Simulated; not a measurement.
# How long does CCSD(T) take for C4H12FNSi?

C4H12FNSi (SMILES CC(C)CN[SiH2]F) has 19 atoms, and is taken here as neutral and with spin multiplicity 1. A run at the CCSD(T)/def2-SVP level (162 basis functions) needed 53 s, on 4 threads of an Arm Neoverse V1.

Neighbour distances include: Si–F 1.64 Å, Si–N 1.71 Å, C–N 1.46 Å, C–C 1.53 to 1.54 Å. Single points, computed with an electronic-structure code. Each one ran with 4 threads of an Arm Neoverse V1.

| Method | Basis | Energy (hartree) | Correlation energy (hartree) | HOMO–LUMO gap (eV) | Dipole (D) | Wall time | Notes |
| --- | --- | --- | --- | --- | --- | --- | --- |
| PBE0 | def2-SVPD (243 functions) | −603.04621 | – | 7.72 | 1.89 | 8.7 s | also forces |
| MP2 | def2-TZVPP (396 functions) | −602.80706 | −1.29199 | – | – | 12 s | 11 frozen orbitals |
| CCSD(T) | def2-SVP (162 functions) | −602.18516 | −1.14176 | – | – | 53 s | 11 frozen orbitals |

No ratio to PBE0/def2-SVPD is drawn for MP2/def2-TZVPP or CCSD(T)/def2-SVP, since the runs differ in settings.

Another geometry was used too. Neighbour distances include: Si–F 1.61 Å, Si–N 1.70 Å, C–N 1.44 Å, C–C 1.53 to 1.54 Å. Single point, computed with an electronic-structure code. Settings: def2-SVP (162 functions); no search from other starts. r²SCAN-D4 took 2.0 s on 4 threads of an Arm Neoverse V1. Result: energy −603.28544 hartree.

The CCSD(T)/def2-SVP run was launched with `dft run input.yaml --threads 4 --pin off --max-ram 7830MiB --events-out events.jsonl --progress --plain --runs-dir runs`.

Each time is the wall time of a single run on a shared host, where other jobs can slow it. The program was a development build of December 2026, and later builds may differ in speed. Unless noted, its times include a search for a lower state from other starts. Results belong to these settings; their convergence is not shown here.
